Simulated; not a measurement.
# The cost of calculations on VOCl

The system is a crystal of composition VOCl. A run at the r²SCAN level (6 atoms, 12×12×4 k mesh) finished in 37 s, on 1 thread of an Arm Neoverse V2. Every run below took under five minutes.

Starting cell: 6 atoms, space group P6_3mc, edges of 2.943, 2.943 and 11.452 Å, angles of 90°, 90° and 120°, 14.32 Å³ per atom. Relaxation of cell and atoms, run with an electronic-structure code. Settings: plane waves to 420 eV with PAW; a 12×12×4 k mesh; no spin polarisation. PBE took 2.3 min on 1 thread of an Arm Neoverse V2. Result: relaxed volume 14.56 Å³/atom, no gap.

Another cell: 6 atoms, space group P6_3mc, edges of 2.942, 2.942 and 11.655 Å, angles of 90°, 90° and 120°, 14.56 Å³ per atom. Single point with forces and stress, run with an electronic-structure code. Settings: plane waves to 500 eV with PAW; a 12×12×4 k mesh; no spin polarisation. r²SCAN took 37 s on 1 thread of an Arm Neoverse V2. Result: no gap, pressure −2.5 GPa, largest force 0.162 eV/Å.

The r²SCAN run was launched with `dft run input.yaml --threads 1 --pin off --max-ram 2560MiB --backend cpu --events-out ev --progress --plain --runs-dir out`.

Times are wall-clock times, each measured once on a shared host, where other jobs can slow it. The program was a development build of December 2026, and later builds may differ in speed. The results hold for the settings shown, and need not be converged.
